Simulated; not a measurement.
# CH3MgO at 6 levels of theory: results, times and hardware

CH3MgO has 6 atoms, and is taken here with a charge of −1 and with spin multiplicity 1. A run at the CCSD(T)/def2-TZVPPD level (163 basis functions) needed 33 s, on 2 threads of an Arm Neoverse V2.

Neighbour distances: Mg–O 1.78 Å, Mg–C 2.15 Å, C–H 1.10 Å. Single points, run with an electronic-structure code. Settings: def2-TZVPPD (163 functions). Each run used 2 threads of an Arm Neoverse V2.
- PBE-D4: 1.6 s; energy −315.01328 hartree
- r²SCAN-D4: 2.9 s; energy −315.17448 hartree
- B3LYP-D4: 1.9 s; energy −315.29897 hartree
- PBE0-D4: 1.7 s; energy −315.02095 hartree, HOMO–LUMO gap 3.09 eV
- ωB97M-V: 6.5 s; energy −315.20155 hartree
- CCSD(T) (3 frozen orbitals): 33 s; energy −314.79264 hartree, correlation energy −0.71233 hartree

With matching settings and hardware, r²SCAN-D4 took about 1.9 times as long as PBE-D4, ωB97M-V about 4.2 times and CCSD(T) about 21 times.

The CCSD(T) run was launched with `dft run in.yaml --threads 2 --pin off --events-out ev --progress --plain --max-ram 4352MiB`.

Times are wall-clock times, each measured once on a host shared with other jobs, which makes it rough. The program was a development build of December 2026, and later builds may differ in speed. Unless noted, its times include a search for a lower state from other starts. The results hold for the settings shown, and need not be converged.
